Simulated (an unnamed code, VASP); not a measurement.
# Cs2MoS4 at 2 levels of theory: results, times and hardware

The system is a crystal of composition Cs2MoS4. A relaxation of cell and atoms at the r²SCAN+rVV10 level (7 atoms, 8×8×4 k mesh) needed 1.7 min in the unnamed code, on 4 threads of an Arm Neoverse V2.

Starting cell: 7 atoms, space group C2/m, edges of 6.720, 6.720 and 8.762 Å, angles of 112°, 112° and 29.7°, 25.78 Å³ per atom. Relaxation of cell and atoms, run with the unnamed code. Settings: plane waves to 500 eV with PAW; an 8×8×4 k mesh; no spin polarisation. r²SCAN+rVV10 took 1.7 min on 4 threads of an Arm Neoverse V2. Result: relaxed volume 26.57 Å³/atom, gap 0.43 eV.

The cell is the same as at the start above. Single point with forces and stress, run with VASP 6.6.1. Settings: plane waves to 500 eV with PAW (Cs_sv, Mo_sv, S); a 6×6×4 k mesh; no spin polarisation; PBEsol with 1 MPI rank on an AMD EPYC (Zen 5). Result: gap 0.43 eV, pressure 0.1 GPa, largest force 0.012 eV/Å.

The r²SCAN+rVV10 run was launched with `dft run input.yaml --threads 4 --pin off --max-ram 4608MiB --backend cpu --events-out ev --progress --plain --runs-dir out`.

Each time is the wall time of a single run on a shared host, where other jobs can slow it. The times of the unnamed code are those of a development build of December 2026. Gaps are read on the k mesh, which can miss the band edges. The results hold for the settings shown, and need not be converged.
